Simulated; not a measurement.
# How long does HSE06 take for CaIn15O23?

The system is a supercell of composition CaIn15O23 with a charge of +1 per cell. A run at the HSE06 level (39 atoms, 1×1×1 shifted k mesh) finished in 47 s, on 8 threads of an Arm Neoverse V2, building on an earlier run. Every run below took under a minute.

Cell: 39 atoms, edges of 8.910 Å, angles of 109.5°, 13.96 Å³ per atom. Single points with forces, computed with an electronic-structure code. Settings: a 1×1×1 shifted k mesh; no spin polarisation. Each one ran with 8 threads of an Arm Neoverse V2.

| Method | Basis | Gap (eV) | Largest force (eV/Å) | Wall time | Notes |
| --- | --- | --- | --- | --- | --- |
| PBE | PAW (an earlier set), 550 eV | 2.91 | 0.012 | 8.4 s |  |
| r²SCAN | PAW (an earlier set), 500 eV | 3.25 | 0.208 | 9.2 s |  |
| HSE06 | PAW (an earlier set), 420 eV | 4.23 | 0.364 | 47 s | started from an earlier run; also populations and analysis of states |

No ratio to PBE is drawn for r²SCAN or HSE06, since the runs differ in settings.

The HSE06 run was launched with `dft run input.yaml --threads 8 --pin off --max-ram 18841MiB --backend cpu --events-out ev --progress --plain --runs-dir out`.

Each time is the wall time of a single run on a shared host, where other jobs can slow it. The program was a development build of December 2026, and later builds may differ in speed. Gaps lie between the cell's highest filled and lowest empty level on the k mesh. The 1×1×1 mesh is coarse, and a denser one would cost more. The results hold for the settings shown, and need not be converged.
